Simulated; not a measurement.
What PBE and r²SCAN cost for Sb3S5

The system is a crystal of composition Sb3S5. A run at the r²SCAN level (8 atoms, 6×6×6 k mesh) needed 2.0 min, on 1 thread of an Intel Xeon at 2.5 GHz (Skylake/Cascade Lake). Every run below took under ten minutes.

Cell: 8 atoms, space group P4mm, edges of 6.612, 6.612 and 5.790 Å, angles of 90°, 31.64 Å³ per atom. Single points with forces and stress, run with an electronic-structure code. Settings: a 6×6×6 k mesh; no spin polarisation. Hardware for each run: 1 thread of an Intel Xeon at 2.5 GHz (Skylake/Cascade Lake).

Method  Basis        Gap (eV)  Pressure (GPa)  Largest force (eV/Å)  Wall time  Notes
PBE     PAW, 420 eV  none      0.0             0.009                 7.7 min    also bands on a path, DOS, Bader charges, populations and fields on a grid
r²SCAN  PAW, 500 eV  none      −1.2            0.393                 2.0 min

No cost ratio is given, since the runs differ in settings.

The r²SCAN run was launched with:
    dft run input.yaml --threads 1 --pin off --max-ram 2560MiB --backend cpu --events-out ev --progress --plain --runs-dir out

Times are wall-clock times, each measured once on a host shared with other jobs, which makes it rough. The times of the program are those of a development build of December 2026. Results belong to these settings; their convergence is not shown here.
